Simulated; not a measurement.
# How long does CCSD(T) take for CH5B2ClN2?

CH5B2ClN2 (SMILES BNB(Cl)N=C) has 11 atoms, and is taken here as neutral and with spin multiplicity 1. A run at the CCSD(T)/def2-TZVPP level (267 basis functions) needed 4.8 min, on 4 threads of an Arm Neoverse V1.

Neighbour distances include: B–Cl 1.78 Å, C–N 1.24 Å, B–N 1.39 to 1.44 Å, N–H 1.01 Å. Single points, computed with an electronic-structure code. Hardware for each run: 4 threads of an Arm Neoverse V1.

| Method | Basis | Energy (hartree) | Correlation energy (hartree) | HOMO–LUMO gap (eV) | Dipole (D) | Wall time | Notes |
| --- | --- | --- | --- | --- | --- | --- | --- |
| LDA | def2-TZVPP (267 functions) | −657.40140 | – | 3.72 | – | 2.3 s |  |
| revPBE-D4 | def2-TZVPP (267 functions) | −660.60105 | – | 3.90 | – | 3.2 s |  |
| B97M-V | def2-TZVPP (267 functions) | −660.60784 | – | 4.55 | – | 12 s |  |
| r²SCAN-D4 | def2-TZVPP (267 functions) | −660.57225 | – | 4.32 | 1.52 | 6.5 s | also forces |
| CAM-B3LYP-D4 | def2-TZVPP (267 functions) | −660.64098 | – | 8.89 | – | 5.0 s |  |
| HSE06-D4 | def2-TZVPP (267 functions) | −660.30789 | – | 5.52 | – | 6.0 s |  |
| PBE0-D4 | def2-TZVPP (267 functions) | −660.32753 | – | 6.31 | – | 3.9 s |  |
| PBE-QIDH | def2-TZVPP (267 functions) | −660.20539 | – | – | – | 11 s | 10 frozen orbitals |
| MP2 | def2-QZVPP (505 functions) | −659.79750 | −1.01647 | – | – | 36 s | 10 frozen orbitals |
| RPA@PBE | def2-TZVPP (267 functions) | −660.24871 | −1.55281 | – | – | 7.5 s | 10 frozen orbitals |
| CCSD(T) | def2-TZVPP (267 functions) | −659.79538 | −1.03626 | – | – | 4.8 min | 10 frozen orbitals |

On like hardware and at like settings, PBE-QIDH/def2-TZVPP took about 4.8 times as long as LDA/def2-TZVPP, RPA@PBE/def2-TZVPP about 3.3 times and CCSD(T)/def2-TZVPP about 120 times. No ratio to LDA/def2-TZVPP is drawn for r²SCAN-D4/def2-TZVPP or MP2/def2-QZVPP, since the runs differ in settings.

The CCSD(T)/def2-TZVPP run was launched with `dft run in.yaml --threads 4 --pin off --events-out ev --progress --plain --max-ram 10444MiB`.

Each time is the wall time of a single run on a host shared with other jobs, which makes it rough. The program was a development build of December 2026, and later builds may differ in speed. Unless noted, its times include a search for a lower state from other starts. Results belong to these settings; their convergence is not shown here.
